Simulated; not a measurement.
# C2H8FNSi at 11 levels of theory: results, times and hardware

C2H8FNSi (SMILES CC(N)(F)[SiH3]) has 13 atoms, and is taken here as neutral and with spin multiplicity 1. A run at the CCSD(T)/def2-TZVPP level (278 basis functions) finished in 4.3 min, on 4 threads of an Arm Neoverse V1. Every run below took under five minutes.

Neighbour distances include: Si–C 1.91 Å, C–F 1.44 Å, C–N 1.41 Å, C–C 1.51 Å. Single points, computed with an electronic-structure code. Each one ran with 4 threads of an Arm Neoverse V1.

| Method | Basis | Energy (hartree) | Correlation energy (hartree) | HOMO–LUMO gap (eV) | Dipole (D) | Wall time | Notes |
| --- | --- | --- | --- | --- | --- | --- | --- |
| BLYP-D4 | def2-TZVPP (278 functions) | −525.15817 | – | 6.05 | – | 2.5 s |  |
| revPBE-D4 | def2-TZVPP (278 functions) | −525.10818 | – | 6.12 | – | 2.4 s |  |
| B97M-V | def2-TZVPP (278 functions) | −525.09829 | – | 6.69 | – | 11 s |  |
| r²SCAN-D4 | def2-TZVPP (278 functions) | −525.07114 | – | 6.86 | 1.24 | 6.0 s | also forces |
| CAM-B3LYP-D4 | def2-TZVPP (278 functions) | −525.14089 | – | 10.73 | – | 4.0 s |  |
| HSE06-D4 | def2-TZVPP (278 functions) | −524.82523 | – | 7.61 | – | 3.7 s |  |
| PBE0-D4 | def2-TZVPP (278 functions) | −524.84455 | – | 8.39 | – | 3.4 s |  |
| PBE-QIDH | def2-TZVPP (278 functions) | −524.72215 | – | – | – | 7.0 s | 9 frozen orbitals |
| MP2 | def2-QZVPP (538 functions) | −524.34760 | −1.01167 | – | – | 32 s | 9 frozen orbitals |
| RPA@PBE | def2-TZVPP (278 functions) | −524.80713 | −1.55446 | – | – | 6.5 s | 9 frozen orbitals |
| CCSD(T) | def2-TZVPP (278 functions) | −524.33967 | −1.02345 | – | – | 4.3 min | 9 frozen orbitals |

On like hardware and at like settings, PBE-QIDH/def2-TZVPP took about 2.7 times as long as BLYP-D4/def2-TZVPP, RPA@PBE/def2-TZVPP about 2.6 times and CCSD(T)/def2-TZVPP about 100 times. No ratio to BLYP-D4/def2-TZVPP is drawn for r²SCAN-D4/def2-TZVPP or MP2/def2-QZVPP, since the runs differ in settings.

The CCSD(T)/def2-TZVPP run was launched with `dft run in.yaml --threads 4 --pin off --events-out ev --progress --plain --max-ram 10444MiB`.

Times are wall-clock times, each measured once on a shared host, where other jobs can slow it. The times of the program are those of a development build of December 2026. Unless noted, its times include a search for a lower state from other starts. Results belong to these settings; their convergence is not shown here.
